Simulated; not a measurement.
# Timings for Tl3Sb2Br3: PBE and r²SCAN

The system is a crystal of composition Tl3Sb2Br3. A run at the r²SCAN level (8 atoms, 8×8×8 k mesh) finished in 3.5 min, on 1 thread of an Arm Neoverse N1. Every run below took under ten minutes.

Cell: 8 atoms, space group I4/mmm, edges of 8.026 Å, angles of 133.6°, 133.6° and 67.7°, 33.29 Å³ per atom. Single points with forces and stress, computed with an electronic-structure code. Settings: an 8×8×8 k mesh; no spin polarisation. Each one ran with 1 thread of an Arm Neoverse N1.
- PBE (plane waves to 420 eV with PAW; also bands on a path, DOS, Bader charges, populations and fields on a grid): 8.3 min; no gap, pressure 0.0 GPa, largest force 0.000 eV/Å
- r²SCAN (plane waves to 500 eV with PAW): 3.5 min; no gap, pressure −1.0 GPa, largest force 0.018 eV/Å

No cost ratio is given, since the runs differ in settings.

The r²SCAN run was launched with `dft run input.yaml --threads 1 --pin off --max-ram 2560MiB --backend cpu --events-out ev --progress --plain --runs-dir out`.

Each time is the wall time of a single run on a host shared with other jobs, which makes it rough. The times of the program are those of a development build of December 2026. Results belong to these settings; their convergence is not shown here.
